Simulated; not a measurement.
How long does PBE0 take for C4H6OSSi?

C4H6OSSi (SMILES [SiH3]c1ccoc1S) has 13 atoms, and is taken here as neutral and with spin multiplicity 3, which need not be its ground state. A run at the PBE0/def2-SVPD level (202 basis functions) needed 12 s, on 2 threads of an Intel Xeon 6975P-C (Granite Rapids). Every run below took under a minute.

Neighbour distances include: C–S 1.76 Å, Si–C 1.88 Å, C–O 1.35 to 1.36 Å, C–C 1.36 to 1.44 Å. Single point, computed with an electronic-structure code. Settings: def2-SVPD (202 functions); unrestricted. PBE0 took 12 s on 2 threads of an Intel Xeon 6975P-C (Granite Rapids). Result: energy −917.88775 hartree.

Another geometry was used too. Neighbour distances include: C–S 1.75 Å, Si–C 1.87 Å, C–O 1.35 Å, C–C 1.36 to 1.43 Å. Single point, computed with an electronic-structure code. Settings: def2-SVP (136 functions); unrestricted; no search from other starts. r²SCAN-D4 took 3.9 s on 2 threads of an Intel Xeon 6975P-C (Granite Rapids). Result: energy −918.21118 hartree.

The PBE0/def2-SVPD run was launched with:
    dft run input.yaml --threads 2 --pin off --max-ram 5220MiB --events-out events.jsonl --progress --plain --runs-dir runs

Times are wall-clock times, each measured once on a host shared with other jobs, which makes it rough. The times of the program are those of a development build of December 2026. Unless noted, its times include a search for a lower state from other starts. The results hold for the settings shown, and need not be converged.
